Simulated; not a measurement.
# Timings for In31CP32: PBE, HSE06 and more

The system is a supercell of composition In31CP32 with a charge of +1 per cell. A run at the HSE06 level (64 atoms, 1×1×1 shifted k mesh) took 42 s, on one NVIDIA GB300 GPU and 8 threads of an Arm Neoverse V2. Every run below took under a minute.

Cell: 64 atoms, edges of 11.756 Å, angles of 90°, 25.39 Å³ per atom. Single points with forces, populations and analysis of states, run with an electronic-structure code. Settings: a 1×1×1 shifted k mesh; no spin polarisation; symmetry off.
- PBE (plane waves to 420 eV with PAW): 8.7 s on one NVIDIA H100 GPU and 2 threads of an AMD EPYC 7R13 (Zen 3); gap 1.07 eV, largest force 0.057 eV/Å
- r²SCAN (plane waves to 500 eV with PAW): 16 s on one NVIDIA H100 GPU and 2 threads of an AMD EPYC 7R13 (Zen 3); gap 1.31 eV, largest force 0.118 eV/Å
- HSE06 (plane waves to 420 eV with PAW): 42 s on one NVIDIA GB300 GPU and 8 threads of an Arm Neoverse V2; gap 1.78 eV, largest force 0.083 eV/Å

No ratio to PBE is drawn for r²SCAN or HSE06, since the runs differ in hardware or settings. The gap is 0.71 eV wider with HSE06 than with PBE.

The HSE06 run was launched with `dft run in.yaml --threads 8 --pin off --max-ram 118750MiB --runs-dir r --events-out ev --progress --plain --backend cuda --devices 0,`.

Each time is the wall time of a single run on a host shared with other jobs, which makes it rough. Other jobs may have used the GPU too. The program was a development build of December 2026, and later builds may differ in speed. Gaps lie between the cell's highest filled and lowest empty level on the k mesh. The results hold for the settings shown, and need not be converged.
